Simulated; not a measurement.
B4As5H16: results and run times by method

B4As5H16 has 25 atoms, and is taken here with a charge of +1 and with spin multiplicity 3, which need not be its ground state. A run at the PBE0-D4/def2-SVP level (296 basis functions) took 4.1 min, on 4 threads of an Intel Xeon at 2.5 GHz. Every run below took under five minutes.

Neighbour distances: B–As 2.06 to 2.07 Å, As–H 1.52 Å, B–H 1.22 Å. Single points, run with an electronic-structure code. Settings: def2-SVP (296 functions); unrestricted; no search from other starts. Hardware for each run: 4 threads of an Intel Xeon at 2.5 GHz.

Method   Energy (hartree)  Wall time  Notes
PBE-D4   −11284.73004      89 s       started from an earlier run
PBE0-D4  −11285.08820      4.1 min

No ratio is drawn from the two times, since the runs differ in settings.

The PBE0-D4 run was launched with:
    dft run in.yaml --threads 4 --pin off --events-out ev --progress --plain --max-ram 6963MiB

Times are wall-clock times, each measured once on a host shared with other jobs, which makes it rough. The program was a development build of December 2026, and later builds may differ in speed. Results belong to these settings; their convergence is not shown here.
